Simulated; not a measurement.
# How long does HSE06 take for Ti31SnO63?

The system is a supercell of composition Ti31SnO63. A run at the HSE06 level (95 atoms, 1×1×1 k mesh) took 2.1 min, on 8 threads of an Intel Xeon Platinum 8559C (Emerald Rapids). Every run below took under five minutes.

Cell: 95 atoms, edges of 11.017, 11.017 and 13.134 Å, angles of 53.4°, 53.4° and 73.2°, 10.76 Å³ per atom. Single points with forces, run with an electronic-structure code. Settings: no spin polarisation. Each run used 8 threads of an Intel Xeon Platinum 8559C (Emerald Rapids).
- PBE (plane waves to 420 eV with PAW (an earlier set); 1×1×1 shifted mesh): 9.2 s; gap 1.63 eV, largest force 0.130 eV/Å
- r²SCAN (plane waves to 500 eV with PAW (an earlier set); 1×1×1 mesh): 10 s; gap 1.78 eV, largest force 0.286 eV/Å
- HSE06 (plane waves to 420 eV with PAW (an earlier set); 1×1×1 mesh): 2.1 min; gap 2.58 eV, largest force 0.400 eV/Å

No ratio to PBE is drawn for r²SCAN or HSE06, since the runs differ in settings.

The HSE06 run was launched with `dft run input.yaml --threads 8 --pin off --max-ram 19783MiB --backend cpu --events-out ev --progress --plain --runs-dir out`.

Times are wall-clock times, each measured once on a host shared with other jobs, which makes it rough. The program was a development build of December 2026, and later builds may differ in speed. Gaps lie between the cell's highest filled and lowest empty level on the k mesh. The 1×1×1 mesh is coarse, and a denser one would cost more. Results belong to these settings; their convergence is not shown here.
